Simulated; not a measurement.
# C3H5FS2: results and run times by method

C3H5FS2 (SMILES FCC(=S)CS) has 11 atoms, and is taken here as neutral and with spin multiplicity 1. A run at the CCSD(T)/def2-SVP level (117 basis functions) needed 15 s, on 2 threads of an Intel Xeon.

Neighbour distances include: C–S 1.63 to 1.85 Å, C–F 1.38 Å, C–C 1.50 to 1.51 Å, S–H 1.35 Å. Single points, computed with an electronic-structure code. Hardware for each run: 2 threads of an Intel Xeon.

| Method | Basis | Energy (hartree) | Correlation energy (hartree) | Wall time | Notes |
| --- | --- | --- | --- | --- | --- |
| MP2 | def2-TZVPP (278 functions) | −1012.18698 | −1.09348 | 15 s | 14 frozen orbitals |
| CCSD(T) | def2-SVP (117 functions) | −1011.50196 | −0.93985 | 15 s | 14 frozen orbitals |

No ratio is drawn from the two times, since the runs differ in settings.

Another geometry was used too. Neighbour distances include: C–S 1.62 to 1.85 Å, C–F 1.37 Å, C–C 1.48 to 1.50 Å, S–H 1.33 Å. Single point, run with an electronic-structure code. Settings: def2-SVP (117 functions); no search from other starts. r²SCAN-D4 took 2.5 s on 2 threads of an Intel Xeon. Result: energy −1012.94608 hartree.

The CCSD(T)/def2-SVP run was launched with `dft run input.yaml --threads 2 --pin off --max-ram 4350MiB --events-out events.jsonl --progress --plain --runs-dir runs`.

Times are wall-clock times, each measured once on a shared host, where other jobs can slow it. The times of the program are those of a development build of December 2026. Unless noted, its times include a search for a lower state from other starts. Results belong to these settings; their convergence is not shown here.
